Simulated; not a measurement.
# What PBE and RPA@PBE cost for Ba3

Ba3 has 3 atoms, and is taken here as neutral and with spin multiplicity 3, which need not be its ground state. A run at the RPA@PBE/def2-TZVP level (120 basis functions) took 4.5 s, on 4 threads of an Arm Neoverse V2, building on an earlier run. Every run below took under a minute.

Neighbour distances: Ba–Ba 4.10 to 4.32 Å. Single points, computed with an electronic-structure code. Settings: def2-TZVP (120 functions); unrestricted; no search from other starts; core potential; started from an earlier run. Hardware for each run: 4 threads of an Arm Neoverse V2.

| Method | Energy (hartree) | Correlation energy (hartree) | Wall time | Notes |
| --- | --- | --- | --- | --- |
| PBE | −76.43630 | – | 6.0 s |  |
| r²SCAN | −76.39733 | – | 15 s |  |
| BHLYP | −76.12345 | – | 8.5 s |  |
| r²SCAN0 | −76.31611 | – | 15 s |  |
| ωB97M-V | −76.13197 | – | 40 s |  |
| PBE-QIDH | −76.13049 | – | 17 s | no frozen orbitals |
| MP2 | −75.72654 | −0.44672 | 1.1 s | no frozen orbitals |
| RPA@PBE | −76.06393 | −0.82708 | 4.5 s | no frozen orbitals |

No ratio to PBE is drawn for the higher levels, because of a start from an earlier run. ⟨S²⟩ of the unrestricted determinant reaches 3.40, against 2.00 for a pure spin state.

The RPA@PBE run was launched with `dft run in.yaml --threads 4 --pin off --events-out ev --progress --plain --max-ram 3916MiB`.

Each time is the wall time of a single run on a shared host, where other jobs can slow it. The program was a development build of December 2026, and later builds may differ in speed. The results hold for the settings shown, and need not be converged.
